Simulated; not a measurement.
# How long does r²SCAN take for C5H8OSi?

C5H8OSi (SMILES CC1=C[SiH2]C(O)=C1) has 15 atoms, and is taken here as neutral and with spin multiplicity 1. A run at the r²SCAN-D4/def2-SVP level (142 basis functions) took 3.3 s, on 2 threads of an Intel Xeon at 2.7 GHz.

Neighbour distances include: Si–C 1.87 to 1.91 Å, C–O 1.36 Å, C–C 1.34 to 1.49 Å, Si–H 1.46 Å. Single points, computed with an electronic-structure code. Hardware for each run: 2 threads of an Intel Xeon at 2.7 GHz.

| Method | Basis | Energy (hartree) | HOMO–LUMO gap (eV) | Wall time | Notes |
| --- | --- | --- | --- | --- | --- |
| r²SCAN-D4 | def2-SVP (142 functions) | −559.55184 | 3.30 | 3.3 s | no search from other starts |
| HF | STO-3G (47 functions) | −551.08712 | – | 0.47 s |  |

No cost ratio is given, since the runs differ in settings.

The r²SCAN-D4/def2-SVP run was launched with `dft run input.yaml --threads 2 --pin off --max-ram 5220MiB --events-out events.jsonl --progress --plain --runs-dir runs`.

Each time is the wall time of a single run on a host shared with other jobs, which makes it rough. The times of the program are those of a development build of December 2026. Unless noted, its times include a search for a lower state from other starts. Results belong to these settings; their convergence is not shown here.
